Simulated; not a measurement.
# Timings for SiPH5OF: r²SCAN, CCSD(T) and more

SiPH5OF (SMILES [OH2+][SiH](F)P) has 9 atoms, and is taken here with a charge of +1 and with spin multiplicity 1. A run at the CCSD(T)/def2-SVP level (89 basis functions) needed 6.3 s, on 1 thread of an Intel Xeon Platinum 8259CL (Cascade Lake). Every run below took under ten seconds.

Neighbour distances include: Si–P 2.21 Å, Si–F 1.60 Å, Si–O 1.88 Å, P–H 1.42 Å. Single points, computed with an electronic-structure code. Each run used 1 thread of an Intel Xeon Platinum 8259CL (Cascade Lake).

| Method | Basis | Energy (hartree) | Correlation energy (hartree) | Wall time | Notes |
| --- | --- | --- | --- | --- | --- |
| MP2 | def2-TZVPP (216 functions) | −807.58993 | −0.76452 | 8.1 s | 12 frozen orbitals |
| CCSD(T) | def2-SVP (89 functions) | −807.01601 | −0.64660 | 6.3 s | 12 frozen orbitals |

No cost ratio is given, since the runs differ in settings.

Another geometry was used too. Neighbour distances include: Si–P 2.20 Å, Si–F 1.60 Å, Si–O 1.98 Å, P–H 1.40 Å. Single point, computed with an electronic-structure code. Settings: def2-SVP (89 functions); no search from other starts. r²SCAN-D4 took 2.5 s on 1 thread of an Intel Xeon Platinum 8259CL (Cascade Lake). Result: energy −808.24294 hartree, HOMO–LUMO gap 5.41 eV.

The CCSD(T)/def2-SVP run was launched with `dft run input.yaml --threads 1 --pin off --max-ram 2610MiB --events-out events.jsonl --progress --plain --runs-dir runs`.

Times are wall-clock times, each measured once on a shared host, where other jobs can slow it. The program was a development build of December 2026, and later builds may differ in speed. Unless noted, its times include a search for a lower state from other starts. Results belong to these settings; their convergence is not shown here.
